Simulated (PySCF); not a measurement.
# C3H8S at 2 levels of theory: results, times and hardware

C3H8S has 12 atoms, and is taken here as neutral and with spin multiplicity 1. A run at the PBE0-D3(BJ)/ma-def2-TZVP level (194 basis functions) needed 12 s in PySCF, on 1 thread of an Arm Neoverse N1. Every run below took under a minute.

Neighbour distances: C–C 1.49 to 1.53 Å, S–H 1.35 Å, C–H 1.09 to 1.11 Å. No bond of normal length joins C3H7 and HS, which come within 2.73 Å. Single points, run with PySCF 2.14.0 (with in-house routines). Settings: ma-def2-TZVP (194 functions); density fitting. Each one ran with 1 thread of an Arm Neoverse N1.
- BLYP-D3(BJ): 26 s; energy −517.23217 hartree, HOMO–LUMO gap 0.71 eV, dipole 4.11 D
- PBE0-D3(BJ): 12 s; energy −516.98586 hartree, HOMO–LUMO gap 2.52 eV, dipole 4.67 D

With matching settings and hardware, PBE0-D3(BJ) took about 0.46 times as long as BLYP-D3(BJ). A ratio under one can come from fewer iterations or a quieter host.

Times are wall-clock times, each measured once on a host shared with other jobs, which makes it rough. Results belong to these settings; their convergence is not shown here.
